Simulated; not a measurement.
# What PBE and r²SCAN cost for PbSn2

The system is a crystal of composition PbSn2. A run at the r²SCAN level (3 atoms, 12×12×12 k mesh) took 18 s, on 1 thread of an AMD EPYC 9R45 (Zen 5). Every run below took under a minute.

Cell: 3 atoms, space group I4/mmm, edges of 6.139 Å, angles of 141.7°, 141.7° and 55.2°, 29.34 Å³ per atom. Single points with forces and stress, computed with an electronic-structure code. Settings: a 12×12×12 k mesh; no spin polarisation. Each run used 1 thread of an AMD EPYC 9R45 (Zen 5).

| Method | Basis | Gap (eV) | Pressure (GPa) | Largest force (eV/Å) | Wall time | Notes |
| --- | --- | --- | --- | --- | --- | --- |
| PBE | PAW, 420 eV | none | 0.0 | 0.001 | 38 s | also bands on a path, DOS, Bader charges and populations |
| r²SCAN | PAW, 500 eV | none | −1.1 | 0.124 | 18 s |  |

No ratio is drawn from the two times, since the runs differ in settings.

The r²SCAN run was launched with `dft run input.yaml --threads 1 --pin off --max-ram 2560MiB --backend cpu --events-out ev --progress --plain --runs-dir out`.

Each time is the wall time of a single run on a host shared with other jobs, which makes it rough. The times of the program are those of a development build of December 2026. The results hold for the settings shown, and need not be converged.
